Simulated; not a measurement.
# CH4OSi2: results and run times by method

CH4OSi2 (SMILES O=C[SiH]=[SiH2]) has 8 atoms, and is taken here as neutral and with spin multiplicity 1. A run at the CCSD(T)/def2-TZVPP level (202 basis functions) took 82 s, on 2 threads of an Arm Neoverse V1. Every run below took under five minutes.

Neighbour distances include: Si–Si 2.14 Å, Si–C 1.90 Å, C–O 1.20 Å, Si–H 1.48 Å. Single points, run with an electronic-structure code. Settings: def2-TZVPP (202 functions). Each run used 2 threads of an Arm Neoverse V1.
- PBE-D4: 2.7 s; energy −694.28264 hartree
- r²SCAN-D4: 6.0 s; energy −694.58633 hartree
- B3LYP-D4: 4.4 s; energy −694.75492 hartree
- PBE0-D4: 4.0 s; energy −694.32954 hartree, HOMO–LUMO gap 3.58 eV
- ωB97M-V: 14 s; energy −694.60782 hartree
- CCSD(T) (12 frozen orbitals): 82 s; energy −693.58558 hartree, correlation energy −0.69147 hartree

On like hardware and at like settings, r²SCAN-D4 took about 2.2 times as long as PBE-D4, ωB97M-V about 5.2 times and CCSD(T) about 30 times.

The CCSD(T) run was launched with `dft run in.yaml --threads 2 --pin off --events-out ev --progress --plain --max-ram 4352MiB`.

Each time is the wall time of a single run on a shared host, where other jobs can slow it. The times of the program are those of a development build of December 2026. Unless noted, its times include a search for a lower state from other starts. Results belong to these settings; their convergence is not shown here.
